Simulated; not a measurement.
# Be3ZnTe4: results and run times by method

The system is a crystal of composition Be3ZnTe4. A run at the r²SCAN level (8 atoms, 8×8×8 k mesh) took 46 s, on 1 thread of an Intel Xeon 6975P-C (Granite Rapids). Every run below took under a minute.

Cell: 8 atoms, space group I-42m, edges of 7.084 Å, angles of 131.7°, 131.7° and 70.7°, 24.27 Å³ per atom. Single points, run with an electronic-structure code. Settings: an 8×8×8 k mesh; no spin polarisation. Hardware for each run: 1 thread of an Intel Xeon 6975P-C (Granite Rapids).
- PBE (plane waves to 420 eV with PAW; started from an earlier run; also analysis of states): 31 s; gap 2.02 eV
- r²SCAN (plane waves to 500 eV with PAW; also forces and stress): 46 s; gap 2.34 eV, pressure −0.6 GPa, largest force 0.132 eV/Å

No cost ratio is given, since the runs differ in settings.

The r²SCAN run was launched with `dft run input.yaml --threads 1 --pin off --max-ram 2560MiB --backend cpu --events-out ev --progress --plain --runs-dir out`.

Each time is the wall time of a single run on a shared host, where other jobs can slow it. The program was a development build of December 2026, and later builds may differ in speed. Gaps are read on the k mesh, which can miss the band edges. Results belong to these settings; their convergence is not shown here.
